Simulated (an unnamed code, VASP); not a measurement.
# GeTeI6 at 2 levels of theory: results, times and hardware

The system is a crystal of composition GeTeI6. A relaxation of cell and atoms at the r²SCAN+rVV10 level (8 atoms, 4×4×4 k mesh) took 3.0 min in the unnamed code, on 4 threads of an Arm Neoverse V1.

Starting cell: 8 atoms, space group R-3, edges of 7.200, 7.202 and 7.866 Å, angles of 62.7°, 90° and 60°, 37.47 Å³ per atom. Relaxation of cell and atoms, computed with the unnamed code. Settings: plane waves to 500 eV with PAW; a 4×4×4 k mesh; no spin polarisation. r²SCAN+rVV10 took 3.0 min on 4 threads of an Arm Neoverse V1. Result: relaxed volume 38.33 Å³/atom, gap 0.51 eV.

The cell is the same as at the start above. Single point with forces, stress and fields on a grid, computed with VASP 6.6.1. Settings: plane waves to 500 eV with PAW (Ge_d, I, Te); a 4×4×4 k mesh; no spin polarisation; PBEsol. Result: gap 0.38 eV, pressure 0.0 GPa.

The r²SCAN+rVV10 run was launched with `dft run input.yaml --threads 4 --pin off --max-ram 4608MiB --backend cpu --events-out ev --progress --plain --runs-dir out`.

Times are wall-clock times, each measured once on a shared host, where other jobs can slow it. The times of the unnamed code are those of a development build of December 2026. Gaps are read on the k mesh, which can miss the band edges. Results belong to these settings; their convergence is not shown here.
